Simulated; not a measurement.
C2H7NSi at 2 levels of theory: results, times and hardware

C2H7NSi has 11 atoms, and is taken here with a charge of +1 and with spin multiplicity 2. A run at the B3LYP5/aug-cc-pVDZ level (159 basis functions) finished in 7.5 s, on 2 threads of an Arm Neoverse V1. Every run below took under ten seconds.

Neighbour distances include: Si–C 1.87 to 1.89 Å, C–N 1.27 Å, Si–H 1.49 Å, N–H 1.02 Å. Single point, computed with an electronic-structure code. Settings: cc-pVTZ-DK (222 functions); unrestricted; no search from other starts. wPBEh took 7.0 s on 2 threads of an Arm Neoverse V1. Result: energy −424.77030 hartree.

Another geometry was used too. Neighbour distances include: Si–C 1.90 to 1.93 Å, C–N 1.26 Å, Si–H 1.28 to 1.54 Å, N–H 0.88 Å. The geometry need not be a minimum. Single point with forces, computed with an electronic-structure code. Settings: aug-cc-pVDZ (159 functions); unrestricted; density fitting. B3LYP5 took 7.5 s on 2 threads of an Arm Neoverse V1. Result: energy −424.11617 hartree.

The B3LYP5/aug-cc-pVDZ run was launched with:
    dft run in.yaml --threads 2 --pin off --events-out ev --progress --plain --max-ram 4352MiB

Times are wall-clock times, each measured once on a shared host, where other jobs can slow it. The times of the program are those of a development build of December 2026. Unless noted, its times include a search for a lower state from other starts. The results hold for the settings shown, and need not be converged.
